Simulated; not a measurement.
Timings for In2H6O6: PBE, CCSD(T) and more

In2H6O6 has 14 atoms, and is taken here as neutral and with spin multiplicity 1. A run at the CCSD(T)/def2-SVP level (166 basis functions) needed 2.3 min, on 4 threads of an Arm Neoverse V1, building on an earlier run.

Neighbour distances: In–In 3.33 Å, In–O 2.02 to 2.19 Å, O–H 0.98 Å. Single points, run with an electronic-structure code. Settings: no search from other starts. Each run used 4 threads of an Arm Neoverse V1.

Method     Basis                      Energy (hartree)  Correlation energy (hartree)  HOMO–LUMO gap (eV)  Dipole (D)  Wall time  Notes
LDA        def2-TZVP (322 functions)  −831.72553        –                             3.52                –           2.8 s      core potential; started from an earlier run
PBE-D4     def2-TZVP (322 functions)  −835.13731        –                             3.61                0.41        6.0 s      core potential; started from an earlier run; also forces
r²SCAN-D4  def2-TZVP (322 functions)  −835.52456        –                             4.22                –           9.0 s      core potential; started from an earlier run
HF         STO-3G (90 functions)      −11812.46890      –                             15.36               –           1.2 s
LC-ωPBE    def2-TZVP (322 functions)  −835.39279        –                             11.35               –           6.5 s      core potential; started from an earlier run
PBE0-D4    def2-TZVP (322 functions)  −835.11252        –                             6.21                –           10 s       core potential; started from an earlier run
ωB97X-V    def2-TZVP (322 functions)  −835.39538        –                             10.77               –           22 s       core potential; started from an earlier run
MP2        def2-TZVP (322 functions)  −833.47093        −2.03363                      –                   –           14 s       14 frozen orbitals; core potential; started from an earlier run
RPA@PBE    def2-TZVP (322 functions)  −834.28473        −2.98892                      –                   –           19 s       14 frozen orbitals; core potential; started from an earlier run
CCSD(T)    def2-SVP (166 functions)   −832.24624        −1.40093                      –                   –           2.3 min    14 frozen orbitals; core potential; started from an earlier run

No ratio to PBE-D4/def2-TZVP is drawn for the higher levels, since the runs differ in settings.

Another geometry was used too. Neighbour distances: In–In 3.33 Å, In–O 1.99 to 2.15 Å, O–H 0.96 Å. Single points, run with an electronic-structure code. Settings: def2-TZVPP; core potential. Hardware for each run: 8 threads of an Intel Xeon at 2.5 GHz (Skylake/Cascade Lake).

Method    Energy (hartree)  Wall time  Notes
PBE-D4    −835.14731        7.0 s      also forces
PBE-QIDH  −834.66411        23 s

No ratio is drawn from the two times, since the runs differ in settings.

The CCSD(T)/def2-SVP run was launched with:
    dft run in.yaml --threads 4 --pin off --events-out ev --progress --plain --max-ram 4787MiB

Each time is the wall time of a single run on a shared host, where other jobs can slow it. The times of the program are those of a development build of December 2026. Unless noted, its times include a search for a lower state from other starts. The results hold for the settings shown, and need not be converged.
